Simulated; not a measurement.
# What PBE and CCSD(T) cost for CH3BCl

CH3BCl has 6 atoms, and is taken here with a charge of +1 and with spin multiplicity 1. A run at the CCSD(T)/def2-TZVPP level (146 basis functions) finished in 12 s, on 2 threads of an Arm Neoverse V1.

Neighbour distances include: C–Cl 1.73 Å, B–C 1.40 Å, Cl–H 1.31 Å, C–H 1.08 Å. Single points, run with an electronic-structure code. Settings: def2-TZVPP (146 functions). Each one ran with 2 threads of an Arm Neoverse V1.
- PBE-D4: 1.2 s; energy −524.28777 hartree
- r²SCAN-D4: 2.5 s; energy −524.49445 hartree
- B3LYP-D4: 1.6 s; energy −524.59707 hartree
- PBE0-D4: 1.6 s; energy −524.33318 hartree, HOMO–LUMO gap 5.22 eV
- ωB97M-V: 5.5 s; energy −524.51194 hartree
- CCSD(T) (7 frozen orbitals): 12 s; energy −523.92137 hartree, correlation energy −0.49033 hartree

At the same numerical settings on the same kind of machine, r²SCAN-D4 took about 2.1 times as long as PBE-D4, ωB97M-V about 4.6 times and CCSD(T) about 9.6 times.

The CCSD(T) run was launched with `dft run in.yaml --threads 2 --pin off --events-out ev --progress --plain --max-ram 4352MiB`.

Times are wall-clock times, each measured once on a shared host, where other jobs can slow it. The program was a development build of December 2026, and later builds may differ in speed. Unless noted, its times include a search for a lower state from other starts. Results belong to these settings; their convergence is not shown here.
